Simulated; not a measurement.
# Timings for CH3AlOSb: PBE0, CCSD(T) and more

CH3AlOSb (SMILES [CH]1=[Sb][AlH2-][O]1) has 7 atoms, and is taken here with a charge of −1 and with spin multiplicity 1. A run at the CCSD(T)/def2-SVPD level (123 basis functions) finished in 19 s, on 2 threads of an Intel Xeon Platinum 8488C (Sapphire Rapids). Every run below took under a minute.

Neighbour distances include: Al–Sb 2.71 Å, C–Sb 2.09 Å, Al–O 1.91 Å, C–O 1.31 Å. Single points, computed with an electronic-structure code. Settings: core potential. Hardware for each run: 2 threads of an Intel Xeon Platinum 8488C (Sapphire Rapids).
- PBE0 (def2-TZVPD, 203 functions; also forces): 8.7 s; energy −597.70587 hartree, HOMO–LUMO gap 3.84 eV
- MP2 (def2-TZVPPD, 232 functions; 11 frozen orbitals): 9.9 s; energy −596.59860 hartree, correlation energy −0.84837 hartree
- CCSD(T) (def2-SVPD, 123 functions; 11 frozen orbitals): 19 s; energy −596.12409 hartree, correlation energy −0.59697 hartree

No ratio to PBE0/def2-TZVPD is drawn for MP2/def2-TZVPPD or CCSD(T)/def2-SVPD, since the runs differ in settings.

The CCSD(T)/def2-SVPD run was launched with `dft run input.yaml --threads 2 --pin off --max-ram 4350MiB --events-out events.jsonl --progress --plain --runs-dir runs`.

Each time is the wall time of a single run on a host shared with other jobs, which makes it rough. The program was a development build of December 2026, and later builds may differ in speed. Unless noted, its times include a search for a lower state from other starts. The results hold for the settings shown, and need not be converged.
